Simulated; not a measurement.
Be3ZnSe at 2 levels of theory: results, times and hardware

The system is a crystal of composition Be3ZnSe. A run at the r²SCAN level (10 atoms, 12×12×4 k mesh) needed 1.9 min, on 1 thread of an AMD EPYC 7R43 (Zen 3).

Cell: 10 atoms, space group P3m1, edges of 3.662, 3.662 and 11.972 Å, angles of 90°, 90° and 120°, 13.91 Å³ per atom. Single points with forces and stress, run with an electronic-structure code. Settings: no spin polarisation. Hardware for each run: 1 thread of an AMD EPYC 7R43 (Zen 3).

Method  Basis        k mesh   Gap (eV)  Pressure (GPa)  Largest force (eV/Å)  Wall time
PBE     PAW, 420 eV  6×6×2    none      0.0             0.024                 14 s
r²SCAN  PAW, 500 eV  12×12×4  none      −1.0            0.078                 1.9 min

No cost ratio is given, since the runs differ in settings.

The r²SCAN run was launched with:
    dft run input.yaml --threads 1 --pin off --max-ram 2560MiB --backend cpu --events-out ev --progress --plain --runs-dir out

Each time is the wall time of a single run on a shared host, where other jobs can slow it. The times of the program are those of a development build of December 2026. The results hold for the settings shown, and need not be converged.
